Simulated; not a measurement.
The cost of calculations on AlSiH3O

AlSiH3O has 6 atoms, and is taken here with a charge of +1 and with spin multiplicity 2. A run at the r²SCAN-D4/def2-SVP level (65 basis functions) finished in 6.7 s, on 1 thread of an Intel Xeon at 2.5 GHz (Skylake/Cascade Lake). Every run below took under ten seconds.

Neighbour distances include: Al–Si 2.54 Å, Si–O 1.70 Å, Al–O 1.89 Å, Al–H 1.54 Å. Single points, computed with an electronic-structure code. Settings: unrestricted. Each run used 1 thread of an Intel Xeon at 2.5 GHz (Skylake/Cascade Lake).

Method     Basis                    Energy (hartree)  Wall time  Notes
r²SCAN-D4  def2-SVP (65 functions)  −608.32036        6.7 s      no search from other starts
HF         STO-3G (26 functions)    −600.04618        2.9 s

No cost ratio is given, since the runs differ in settings. A busy host probably lengthened the run of HF/STO-3G.

The r²SCAN-D4/def2-SVP run was launched with:
    dft run input.yaml --threads 1 --pin off --max-ram 2610MiB --events-out events.jsonl --progress --plain --runs-dir runs

Times are wall-clock times, each measured once on a shared host, where other jobs can slow it. The times of the program are those of a development build of December 2026. Unless noted, its times include a search for a lower state from other starts. Results belong to these settings; their convergence is not shown here.
